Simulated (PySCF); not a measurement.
# SiH3S at 4 levels of theory: results, times and hardware

SiH3S has 5 atoms, and is taken here with a charge of +1 and with spin multiplicity 3, which need not be its ground state. A run at the CCSD(T)/ma-def2-TZVP level (100 basis functions) needed 75 s in PySCF, on 1 thread of an Intel Xeon Platinum 8259CL (Cascade Lake). Every run below took under five minutes.

Neighbour distances: Si–S 2.15 Å, S–H 1.35 Å, Si–H 1.49 to 1.50 Å. Single points, computed with PySCF 2.14.0 (with in-house routines). Settings: ma-def2-TZVP (100 functions); unrestricted. Each one ran with 1 thread of an Intel Xeon Platinum 8259CL (Cascade Lake).

| Method | Energy (hartree) | Correlation energy (hartree) | Wall time | Notes |
| --- | --- | --- | --- | --- |
| HF | −687.88724 | – | 0.99 s | density fitting |
| PBE0-D3(BJ) | −688.84752 | – | 3.2 s | density fitting |
| MP2 | −688.11627 | −0.22900 | 3.2 s | 10 frozen orbitals |
| CCSD(T) | −688.17106 | −0.28379 | 75 s | 10 frozen orbitals |

On like hardware and at like settings, CCSD(T) took about 23 times as long as MP2. MP2 gives 81 % of the correlation energy of CCSD(T).

Times are wall-clock times, each measured once on a shared host, where other jobs can slow it. The results hold for the settings shown, and need not be converged.
